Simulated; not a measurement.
The cost of calculations on C3H9ClSi

C3H9ClSi (SMILES CCC[SiH2]Cl) has 14 atoms, and is taken here as neutral and with spin multiplicity 1. A run at the CCSD(T)/def2-TZVPP level (303 basis functions) took 13 min, on 4 threads of an Arm Neoverse V1.

Neighbour distances include: Si–Cl 2.06 Å, Si–C 1.86 Å, C–C 1.52 to 1.53 Å, Si–H 1.48 Å. Single points, computed with an electronic-structure code. Hardware for each run: 4 threads of an Arm Neoverse V1.

Method     Basis                       Energy (hartree)  Correlation energy (hartree)  HOMO–LUMO gap (eV)  Dipole (D)  Wall time  Notes
PBE-D4     def2-TZVPP (303 functions)  −869.04834        –                             6.69                1.84        3.5 s      also forces
r²SCAN-D4  def2-TZVPP (303 functions)  −869.42443        –                             7.42                1.90        6.5 s      also forces
PBE0-D4    def2-TZVPP (303 functions)  −869.14154        –                             8.88                –           4.4 s
ωB97M-V    def2-TZVPP (303 functions)  −869.43427        –                             12.83               1.86        16 s       also forces
ωB97X-V    def2-TZVPP (303 functions)  −869.41150        –                             13.31               –           11 s
B2PLYP     def2-TZVPP (303 functions)  −869.18568        –                             –                   –           8.0 s      13 frozen orbitals
MP2        def2-QZVPP (581 functions)  −868.34226        −0.90713                      –                   –           37 s       13 frozen orbitals
CCSD(T)    def2-TZVPP (303 functions)  −868.35519        −0.94763                      –                   –           13 min     13 frozen orbitals

At the same numerical settings on the same kind of machine, r²SCAN-D4/def2-TZVPP took about 1.9 times as long as PBE-D4/def2-TZVPP, and ωB97M-V/def2-TZVPP about 4.6 times. No ratio to PBE-D4/def2-TZVPP is drawn for the other higher levels, since the runs differ in settings.

The CCSD(T)/def2-TZVPP run was launched with:
    dft run in.yaml --threads 4 --pin off --events-out ev --progress --plain --max-ram 10444MiB

Each time is the wall time of a single run on a host shared with other jobs, which makes it rough. The times of the program are those of a development build of December 2026. Unless noted, its times include a search for a lower state from other starts. Results belong to these settings; their convergence is not shown here.
